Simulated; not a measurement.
# C5H12Ge: results and run times by method

C5H12Ge (SMILES CC1CC[CH]1[GeH3]) has 18 atoms, and is taken here as neutral and with spin multiplicity 1. A run at the CCSD(T)/def2-SVP level (162 basis functions) took 68 s, on 2 threads of an Intel Xeon Platinum 8488C (Sapphire Rapids).

Neighbour distances: Ge–C 1.96 Å, C–C 1.51 to 1.55 Å, Ge–H 1.54 Å, C–H 1.10 Å. Single points, run with an electronic-structure code. Each one ran with 2 threads of an Intel Xeon Platinum 8488C (Sapphire Rapids).

| Method | Basis | Energy (hartree) | Correlation energy (hartree) | Wall time | Notes |
| --- | --- | --- | --- | --- | --- |
| MP2 | def2-TZVPP (371 functions) | −2272.85403 | −1.13214 | 17 s | 14 frozen orbitals |
| CCSD(T) | def2-SVP (162 functions) | −2272.29968 | −1.05021 | 68 s | 14 frozen orbitals |

No ratio is drawn from the two times, since the runs differ in settings.

Another geometry was used too. Neighbour distances: Ge–C 1.98 Å, C–C 1.51 to 1.54 Å, Ge–H 1.50 Å, C–H 1.09 Å. Single point, computed with an electronic-structure code. Settings: def2-SVP (162 functions); no search from other starts. r²SCAN-D4 took 3.6 s on 2 threads of an Intel Xeon Platinum 8488C (Sapphire Rapids). Result: energy −2274.18366 hartree, HOMO–LUMO gap 7.86 eV.

The CCSD(T)/def2-SVP run was launched with `dft run input.yaml --threads 2 --pin off --max-ram 5220MiB --events-out events.jsonl --progress --plain --runs-dir runs`.

Times are wall-clock times, each measured once on a shared host, where other jobs can slow it. The program was a development build of December 2026, and later builds may differ in speed. Unless noted, its times include a search for a lower state from other starts. Results belong to these settings; their convergence is not shown here.
